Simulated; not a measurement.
# Timings for LiSiNHF: HF and r²SCAN

LiSiNHF has 5 atoms, and is taken here with a charge of +1 and with spin multiplicity 2. A run at the r²SCAN-D4/def2-SVP level (60 basis functions) finished in 7.5 s, on 1 thread of an Intel Xeon at 2.5 GHz (Skylake/Cascade Lake). Every run below took under ten seconds.

Neighbour distances: Si–F 1.72 Å, Si–N 1.60 Å, Li–F 1.71 Å, N–H 1.02 Å. Single points, run with an electronic-structure code. Settings: unrestricted. Hardware for each run: 1 thread of an Intel Xeon at 2.5 GHz (Skylake/Cascade Lake).

| Method | Basis | Energy (hartree) | Wall time | Notes |
| --- | --- | --- | --- | --- |
| r²SCAN-D4 | def2-SVP (60 functions) | −451.66212 | 7.5 s | no search from other starts |
| HF | STO-3G (25 functions) | −445.11559 | 4.8 s |  |

No ratio is drawn from the two times, since the runs differ in settings. ⟨S²⟩ of the unrestricted determinant reaches 1.37, against 0.75 for a pure spin state. A busy host probably lengthened the run of HF/STO-3G.

The r²SCAN-D4/def2-SVP run was launched with `dft run input.yaml --threads 1 --pin off --max-ram 2610MiB --events-out events.jsonl --progress --plain --runs-dir runs`.

Times are wall-clock times, each measured once on a host shared with other jobs, which makes it rough. The times of the program are those of a development build of December 2026. Unless noted, its times include a search for a lower state from other starts. Results belong to these settings; their convergence is not shown here.
